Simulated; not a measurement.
# CH4F4GeSi: results and run times by method

CH4F4GeSi (SMILES F[SiH2][GeH2][C](F)(F)F) has 11 atoms, and is taken here as neutral and with spin multiplicity 1. A run at the CCSD(T)/def2-SVP level (140 basis functions) took 19 s, on 2 threads of an Intel Xeon 6975P-C (Granite Rapids).

Neighbour distances include: Ge–Si 2.39 Å, Ge–C 2.02 Å, Si–F 1.64 Å, C–F 1.35 to 1.36 Å. Single points, computed with an electronic-structure code. Hardware for each run: 2 threads of an Intel Xeon 6975P-C (Granite Rapids).

| Method | Basis | Energy (hartree) | Correlation energy (hartree) | Wall time | Notes |
| --- | --- | --- | --- | --- | --- |
| MP2 | def2-TZVPP (301 functions) | −2804.04510 | −1.53110 | 8.1 s | 19 frozen orbitals |
| CCSD(T) | def2-SVP (140 functions) | −2802.84529 | −1.25385 | 19 s | 19 frozen orbitals |

No ratio is drawn from the two times, since the runs differ in settings.

Another geometry was used too. Neighbour distances include: Ge–Si 2.35 Å, Ge–C 2.00 Å, Si–F 1.61 Å, C–F 1.34 to 1.35 Å. Single point, computed with an electronic-structure code. Settings: def2-SVP (140 functions); no search from other starts. r²SCAN-D4 took 1.6 s on 2 threads of an Intel Xeon 6975P-C (Granite Rapids). Result: energy −2805.51555 hartree, HOMO–LUMO gap 6.08 eV.

The CCSD(T)/def2-SVP run was launched with `dft run input.yaml --threads 2 --pin off --max-ram 5220MiB --events-out events.jsonl --progress --plain --runs-dir runs`.

Times are wall-clock times, each measured once on a host shared with other jobs, which makes it rough. The times of the program are those of a development build of December 2026. Unless noted, its times include a search for a lower state from other starts. The results hold for the settings shown, and need not be converged.
